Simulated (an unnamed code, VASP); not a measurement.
# The cost of calculations on ZrTiS4

The system is a crystal of composition ZrTiS4. A relaxation of cell and atoms at the r²SCAN+rVV10 level (6 atoms, 6×6×6 k mesh) took 2.8 min in the unnamed code, on 2 threads of an Arm Neoverse V2.

Starting cell: 6 atoms, space group I-4, edges of 6.461 Å, angles of 129°, 129° and 75°, 26.42 Å³ per atom. Relaxation of cell and atoms, run with the unnamed code. Further output: fields on a grid. Settings: plane waves to 500 eV with PAW; a 6×6×6 k mesh; no spin polarisation. r²SCAN+rVV10 took 2.8 min on 2 threads of an Arm Neoverse V2. Result: relaxed volume 26.54 Å³/atom, gap 1.78 eV.

The cell is the same as at the start above. Single point with forces, stress and fields on a grid, computed with VASP 6.6.1. Settings: plane waves to 500 eV with PAW (S, Ti_sv, Zr_sv); a 6×6×6 k mesh; no spin polarisation; PBEsol with 1 MPI rank on an Intel Xeon. Result: gap 1.55 eV, pressure 0.0 GPa, largest force 0.018 eV/Å.

The r²SCAN+rVV10 run was launched with `dft run input.yaml --threads 2 --pin off --max-ram 2211MiB --backend cpu --events-out ev --progress --plain --runs-dir out`.

Times are wall-clock times, each measured once on a host shared with other jobs, which makes it rough. The unnamed code was a development build of December 2026, and later builds may differ in speed. Gaps are read on the k mesh, which can miss the band edges. The results hold for the settings shown, and need not be converged.
